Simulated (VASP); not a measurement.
# Sb2Te3O2: results and run times by method

The system is a crystal of composition Sb2Te3O2. A run at the r²SCAN level (7 atoms, 6×6×6 k mesh) finished in 27 min in VASP, with 1 MPI rank on an Intel Xeon (Emerald Rapids).

Cell: 7 atoms, space group Cm, edges of 6.571, 6.571 and 7.299 Å, angles of 97.6°, 97.6° and 128.6°, 33.50 Å³ per atom. Single points with forces and stress, run with VASP 6.6.1. Settings: a 6×6×6 k mesh; no spin polarisation.

| Method | Basis | Gap (eV) | Pressure (GPa) | Largest force (eV/Å) | Wall time | Hardware |
| --- | --- | --- | --- | --- | --- | --- |
| PBE | PAW (O, Sb, Te), 600 eV | none | 0.0 | 0.073 | 10 min | 1 MPI rank, Intel Xeon |
| r²SCAN | PAW (O, Sb, Te), 660 eV | none | −1.5 | 0.535 | 27 min | 1 MPI rank, Intel Xeon (Emerald Rapids) |

No ratio is drawn from the two times, since the runs differ in hardware and settings. The time of r²SCAN includes a first step with PBE, which took 7.4 min.

Each step of the r²SCAN run was launched with `mpirun -np 1 vasp_std > vasp.out`.

Each time is the wall time of a single run on a shared host, where other jobs can slow it. Results belong to these settings; their convergence is not shown here.
